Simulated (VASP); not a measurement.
# The cost of calculations on PdCd3N

The system is a crystal of composition PdCd3N. A run at the HSE06 level (5 atoms, 2×2×2 k mesh) needed 6.6 min in VASP, with 1 MPI rank on an Intel Xeon Platinum 8375C (Ice Lake). Every run below took under ten minutes.

Cell: 5 atoms, space group Pm-3m, edges of 4.614 Å, angles of 90°, 19.65 Å³ per atom. Single points, computed with VASP 6.6.1. Settings: a 4×4×4 k mesh; no spin polarisation. Each run used 1 MPI rank on an Intel Xeon 6975P-C (Granite Rapids).
- PBE (plane waves to 600 eV with PAW (Cd, N, Pd); also fields on a grid): 26 s; no gap, pressure −3.4 GPa
- r²SCAN (plane waves to 660 eV with PAW (Cd, N, Pd)): 84 s; no gap, pressure −6.0 GPa

No cost ratio is given, since the runs differ in settings. The time of r²SCAN includes a first step with PBE, which took 24 s.

Another cell: 5 atoms, space group Pm-3m, edges of 4.589 Å, angles of 90°, 19.33 Å³ per atom. Single point, run with VASP 6.6.1. Settings: plane waves to 520 eV with PAW (Cd, N, Pd); a 2×2×2 k mesh; no spin polarisation. HSE06 took 6.6 min with 1 MPI rank on an Intel Xeon Platinum 8375C (Ice Lake). Result: no gap, pressure 27.7 GPa.

The time of HSE06 includes a first step with PBE, which took 14 s.

Each step of the HSE06 run was launched with `mpirun -np 1 vasp_std > vasp.out`.

Each time is the wall time of a single run on a shared host, where other jobs can slow it. The 2×2×2 mesh is coarse, and a denser one would cost more. Results belong to these settings; their convergence is not shown here.
